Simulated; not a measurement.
# How long does MP2 take for In4S4Cl4?

In4S4Cl4 has 12 atoms, and is taken here with a charge of +1 and with spin multiplicity 2. A run at the MP2/def2-TZVPP level (536 basis functions) took 4.6 s, on one NVIDIA H100 GPU and 2 threads of an AMD EPYC 7R13 (Zen 3).

Neighbour distances: In–In 3.41 to 3.42 Å, In–Cl 2.33 Å, In–S 2.56 Å. Single points, run with an electronic-structure code. Settings: unrestricted; no search from other starts; core potential. Each run used one NVIDIA H100 GPU and 2 threads of an AMD EPYC 7R13 (Zen 3).

| Method | Basis | Energy (hartree) | Wall time | Notes |
| --- | --- | --- | --- | --- |
| PBE-D4 | def2-TZVP (496 functions) | −4193.08103 | 21 s | density fitting; started from an earlier run |
| PBE0-D4 | def2-TZVP (496 functions) | −4193.32842 | 32 s | density fitting |
| B2PLYP | def2-SVPD (344 functions) | −4191.07256 | 15 s | 56 frozen orbitals |

No ratio to PBE-D4/def2-TZVP is drawn for PBE0-D4/def2-TZVP or B2PLYP/def2-SVPD, since the runs differ in settings.

Another geometry was used too. Neighbour distances: In–In 3.31 to 3.52 Å, In–Cl 2.37 to 2.46 Å, In–S 2.34 to 2.79 Å. The geometry need not be a minimum. Single point, run with an electronic-structure code. Settings: def2-TZVPP (536 functions); unrestricted; no search from other starts; density fitting; core potential. MP2 (56 frozen orbitals) took 4.6 s on one NVIDIA H100 GPU and 2 threads of an AMD EPYC 7R13 (Zen 3). Result: energy −4187.82157 hartree, correlation energy −2.52797 hartree.

The MP2/def2-TZVPP run was launched with `dft run in.yaml --threads 2 --pin off --events-out ev --progress --plain --max-ram 32768MiB --backend cuda --devices 0, --max-vram 18GiB`.

Times are wall-clock times, each measured once on a host shared with other jobs, which makes it rough. Other jobs may have used the GPU too. The times of the program are those of a development build of December 2026. The results hold for the settings shown, and need not be converged.
